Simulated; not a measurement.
# What PBE and PBE0 cost for B3As3H12

B3As3H12 has 18 atoms, and is taken here with a charge of +1 and with spin multiplicity 2. A run at the PBE0-D4/def2-TZVP level (309 basis functions) needed 78 s, on 4 threads of an Arm Neoverse V2. Every run below took under five minutes.

Neighbour distances: B–As 2.07 Å, As–H 1.51 to 1.52 Å, B–H 1.21 Å. Single points, computed with an electronic-structure code. Settings: def2-TZVP (309 functions); unrestricted; no search from other starts. Each run used 4 threads of an Arm Neoverse V2.

| Method | Energy (hartree) | Wall time | Notes |
| --- | --- | --- | --- |
| PBE-D4 | −6787.95857 | 31 s | started from an earlier run |
| PBE0-D4 | −6788.17830 | 78 s |  |

No ratio is drawn from the two times, since the runs differ in settings.

The PBE0-D4 run was launched with `dft run in.yaml --threads 4 --pin off --events-out ev --progress --plain --max-ram 4787MiB`.

Times are wall-clock times, each measured once on a host shared with other jobs, which makes it rough. The times of the program are those of a development build of December 2026. Results belong to these settings; their convergence is not shown here.
